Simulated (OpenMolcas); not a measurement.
Timings for C3H2F4: PBE, B3LYP and more

C3H2F4 (SMILES FC=CC(F)(F)F) has 9 atoms, and is taken here as neutral and with spin multiplicity 3, which need not be its ground state. A run at the B3LYP/6-31G* level (102 basis functions) needed 56 s in OpenMolcas, on 1 thread of an Intel Xeon 6975P-C (Granite Rapids). Every run below took under five minutes.

Neighbour distances: C–F 1.33 to 1.34 Å, C–C 1.32 to 1.49 Å, C–H 1.08 Å. Single points, computed with OpenMolcas 26.06. Settings: 6-31G* (102 functions); unrestricted. Each one ran with 1 thread of an Intel Xeon 6975P-C (Granite Rapids).

Method  Energy (hartree)  Dipole (D)  Wall time
PBE     −514.16535        0.89        55 s
SVWN5   −511.10139        0.95        30 s
M06-L   −514.62496        0.91        80 s
r²SCAN  −514.46597        0.84        78 s
HF      −512.36194        0.72        11 s
B3LYP   −514.68113        0.91        56 s
BHLYP   −514.48204        0.85        50 s
PBE0    −514.18402        0.87        52 s

On like hardware and at like settings, r²SCAN took about 1.4 times as long as PBE, and PBE0 about as long.

The B3LYP run was launched with:
    pymolcas calc.input > calc.log

Times are wall-clock times, each measured once on a host shared with other jobs, which makes it rough. The results hold for the settings shown, and need not be converged.
